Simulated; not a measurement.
# How long does CCSD(T) take for CuSiSbHO?

CuSiSbHO has 5 atoms, and is taken here with a charge of −1 and with spin multiplicity 1. A run at the CCSD(T)/def2-SVPD level (121 basis functions) took 37 s, on 2 threads of an Intel Xeon Platinum 8259CL (Cascade Lake).

Neighbour distances include: Cu–Sb 2.59 Å, Si–Sb 2.68 Å, Cu–Si 2.18 Å, Si–O 1.57 Å. Single points, run with an electronic-structure code. Settings: core potential.

| Method | Basis | Energy (hartree) | Correlation energy (hartree) | HOMO–LUMO gap (eV) | Wall time | Hardware | Notes |
| --- | --- | --- | --- | --- | --- | --- | --- |
| PBE0 | def2-TZVPD (196 functions) | −2245.79286 | – | 2.51 | 8.4 s | 2 threads, Intel Xeon Platinum 8488C (Sapphire Rapids) | also forces |
| MP2 | def2-TZVPPD (228 functions) | −2244.25925 | −1.61531 | – | 14 s | 2 threads, Intel Xeon Platinum 8259CL (Cascade Lake) | 15 frozen orbitals |
| CCSD(T) | def2-SVPD (121 functions) | −2243.08410 | −0.86754 | – | 37 s | 2 threads, Intel Xeon Platinum 8259CL (Cascade Lake) | 15 frozen orbitals |

No ratio to PBE0/def2-TZVPD is drawn for MP2/def2-TZVPPD or CCSD(T)/def2-SVPD, since the runs differ in hardware and settings.

The CCSD(T)/def2-SVPD run was launched with `dft run input.yaml --threads 2 --pin off --max-ram 4350MiB --events-out events.jsonl --progress --plain --runs-dir runs`.

Each time is the wall time of a single run on a shared host, where other jobs can slow it. The times of the program are those of a development build of December 2026. Unless noted, its times include a search for a lower state from other starts. Results belong to these settings; their convergence is not shown here.
